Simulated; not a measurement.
BaMgSi: results and run times by method

The system is a crystal of composition BaMgSi. A relaxation of cell and atoms at the r²SCAN level (6 atoms, 8×8×6 k mesh) needed 2.0 min, on 1 thread of an Arm Neoverse V2. Every run below took under five minutes.

Starting cell: 6 atoms, space group P4/nmm, edges of 4.651, 4.651 and 7.886 Å, angles of 90°, 28.43 Å³ per atom. Relaxations of cell and atoms, computed with an electronic-structure code. Settings: an 8×8×6 k mesh; no spin polarisation.

Method  Basis        Relaxed volume (Å³/atom)  Gap (eV)  Wall time  Hardware
PBE     PAW, 420 eV  28.37                     none      53 s       1 thread, Intel Xeon Platinum 8488C (Sapphire Rapids)
r²SCAN  PAW, 500 eV  28.36                     none      2.0 min    1 thread, Arm Neoverse V2

No cost ratio is given, since the runs differ in hardware and settings.

The r²SCAN run was launched with:
    dft run input.yaml --threads 1 --pin off --max-ram 2560MiB --backend cpu --events-out ev --progress --plain --runs-dir out

Each time is the wall time of a single run on a shared host, where other jobs can slow it. The program was a development build of December 2026, and later builds may differ in speed. Results belong to these settings; their convergence is not shown here.
